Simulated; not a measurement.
# How long does CCSD(T) take for BH3SeO?

BH3SeO has 6 atoms, and is taken here as neutral and with spin multiplicity 1. A run at the CCSD(T)/def2-TZVPP level (152 basis functions) took 29 s, on 2 threads of an Arm Neoverse V1. Every run below took under a minute.

Neighbour distances: B–Se 1.74 Å, O–H 0.96 Å, B–H 1.17 Å. No bond of normal length joins BHSe and H2O, which come within 2.66 Å. Single points, computed with an electronic-structure code. Settings: def2-TZVPP (152 functions). Each one ran with 2 threads of an Arm Neoverse V1.
- PBE-D4: 1.4 s; energy −2502.99599 hartree
- r²SCAN-D4: 2.9 s; energy −2503.41108 hartree
- B3LYP-D4: 1.9 s; energy −2503.52770 hartree
- PBE0-D4: 1.9 s; energy −2503.07564 hartree, HOMO–LUMO gap 6.36 eV
- ωB97M-V: 6.0 s; energy −2503.30169 hartree
- CCSD(T) (11 frozen orbitals): 29 s; energy −2501.85052 hartree, correlation energy −0.66564 hartree

On like hardware and at like settings, r²SCAN-D4 took about 2.1 times as long as PBE-D4, ωB97M-V about 4.5 times and CCSD(T) about 21 times.

The CCSD(T) run was launched with `dft run in.yaml --threads 2 --pin off --events-out ev --progress --plain --max-ram 4352MiB`.

Each time is the wall time of a single run on a host shared with other jobs, which makes it rough. The program was a development build of December 2026, and later builds may differ in speed. Unless noted, its times include a search for a lower state from other starts. The results hold for the settings shown, and need not be converged.
